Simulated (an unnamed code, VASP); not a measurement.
# How long does HSE06 take for NiCl2?

The system is a crystal of composition NiCl2. A run at the HSE06 level (3 atoms, 4×4×4 k mesh) needed 11 min in VASP, with 4 MPI ranks on an Intel Xeon Platinum 8488C (Sapphire Rapids).

Starting cell: 3 atoms, space group R-3m, edges of 6.286 Å, angles of 32.1°, 20.73 Å³ per atom. Relaxations of cell and atoms, computed with the unnamed code. Settings: spin-polarised.
- LDA (all-electron LAPW; 11×11×11 mesh): relaxed volume 18.15 Å³/atom, gap 0.48 eV, net moment 2.00 μB
- PBE-D3(BJ) (plane waves to 420 eV with PAW; 12×12×12 mesh; also populations): relaxed volume 19.71 Å³/atom, gap 1.04 eV, net moment 2.00 μB
- r²SCAN (plane waves to 500 eV with PAW; 12×12×12 mesh; also populations): relaxed volume 20.74 Å³/atom, gap 2.28 eV, net moment 2.00 μB

No ratio to PBE-D3(BJ) is drawn for r²SCAN, since the runs differ in hardware and settings.

Another cell: 3 atoms, space group R-3m, edges of 3.503, 3.503 and 6.173 Å, angles of 106.5°, 90° and 120°, 20.66 Å³ per atom. Single point with forces, stress and populations, run with VASP 6.6.1. Settings: plane waves to 520 eV with PAW (Cl, Ni); a 4×4×4 k mesh; spin-polarised. HSE06 took 11 min with 4 MPI ranks on an Intel Xeon Platinum 8488C (Sapphire Rapids). Result: gap 4.04 eV, pressure −1.8 GPa, largest force 0.558 eV/Å, net moment 2.00 μB.

The forces show that the atoms are well away from equilibrium. The time of HSE06 includes a first step with PBE, which took 12 s.

Each step of the HSE06 run was launched with `mpirun -np 4 vasp_std > vasp.out`.

Times are wall-clock times, each measured once on a host shared with other jobs, which makes it rough. Gaps are read on the k mesh, which can miss the band edges. Some runs may not have reached the lowest state. Results belong to these settings; their convergence is not shown here.
